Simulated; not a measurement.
# C5H12F3NO3S at 7 levels of theory: results, times and hardware

C5H12F3NO3S (SMILES C[N+](C)(C)C.O=S(=O)([O-])C(F)(F)F) has 25 atoms, and is taken here as neutral and with spin multiplicity 1. A run at the MP2/def2-SVP level (246 basis functions) needed 10 s, on 4 threads of an Arm Neoverse V2, building on an earlier run. Every run below took under a minute.

Neighbour distances include: S–O 1.48 to 1.52 Å, C–S 1.89 Å, C–F 1.34 to 1.36 Å, C–N 1.50 to 1.51 Å. No bond of normal length joins C4H12N and CF3O3S, which come within 2.11 Å. Single points, run with an electronic-structure code. Settings: no search from other starts. Hardware for each run: 4 threads of an Arm Neoverse V2.

| Method | Basis | Energy (hartree) | Correlation energy (hartree) | HOMO–LUMO gap (eV) | Dipole (D) | Wall time | Notes |
| --- | --- | --- | --- | --- | --- | --- | --- |
| BLYP-D4 | def2-TZVP (481 functions) | −1176.08098 | – | 3.93 | – | 13 s | started from an earlier run |
| PBE-D4 | def2-TZVP (481 functions) | −1175.22938 | – | 3.98 | – | 12 s | started from an earlier run |
| r²SCAN-D4 | def2-TZVP (481 functions) | −1175.82308 | – | 4.86 | 14.52 | 27 s | started from an earlier run; also forces |
| HF | 6-31G (145 functions) | −1170.51463 | – | 15.57 | – | 2.2 s |  |
| B3LYP-D4 | 6-31G (145 functions) | −1175.39470 | – | 6.78 | – | 4.9 s |  |
| PBE0-D4 | def2-TZVP (481 functions) | −1175.26664 | – | 6.48 | – | 30 s | started from an earlier run |
| MP2 | def2-SVP (246 functions) | −1172.48891 | −2.15349 | – | – | 10 s | 17 frozen orbitals; started from an earlier run |

With matching settings and hardware, B3LYP-D4/6-31G took about 2.3 times as long as HF/6-31G. No ratio to HF/6-31G is drawn for PBE0-D4/def2-TZVP or MP2/def2-SVP, since the runs differ in settings.

The MP2/def2-SVP run was launched with `dft run in.yaml --threads 4 --pin off --events-out ev --progress --plain --max-ram 6963MiB`.

Each time is the wall time of a single run on a shared host, where other jobs can slow it. The program was a development build of December 2026, and later builds may differ in speed. Results belong to these settings; their convergence is not shown here.
